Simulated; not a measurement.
# Ga2F4 at 3 levels of theory: results, times and hardware

Ga2F4 has 6 atoms, and is taken here as neutral and with spin multiplicity 3, which need not be its ground state. A run at the PBE0-D4/def2-TZVP level (220 basis functions) took 33 s, on 2 threads of an AMD EPYC 7R13 (Zen 3).

Neighbour distances: Ga–Ga 2.40 Å, Ga–F 1.74 Å. Single points, run with an electronic-structure code. Settings: def2-TZVP (220 functions); unrestricted; no search from other starts. Each run used 2 threads of an AMD EPYC 7R13 (Zen 3).

| Method | Energy (hartree) | Wall time | Notes |
| --- | --- | --- | --- |
| PBE-D4 | −4248.33033 | 7.0 s | started from an earlier run |
| r²SCAN-D4 | −4249.09873 | 30 s | started from an earlier run |
| PBE0-D4 | −4248.38376 | 33 s |  |

No ratio to PBE-D4 is drawn for r²SCAN-D4 or PBE0-D4, because of different settings or a start from an earlier run.

The PBE0-D4 run was launched with `dft run in.yaml --threads 2 --pin off --events-out ev --progress --plain --max-ram 32768MiB --backend cpu`.

Times are wall-clock times, each measured once on a host shared with other jobs, which makes it rough. The times of the program are those of a development build of December 2026. Results belong to these settings; their convergence is not shown here.
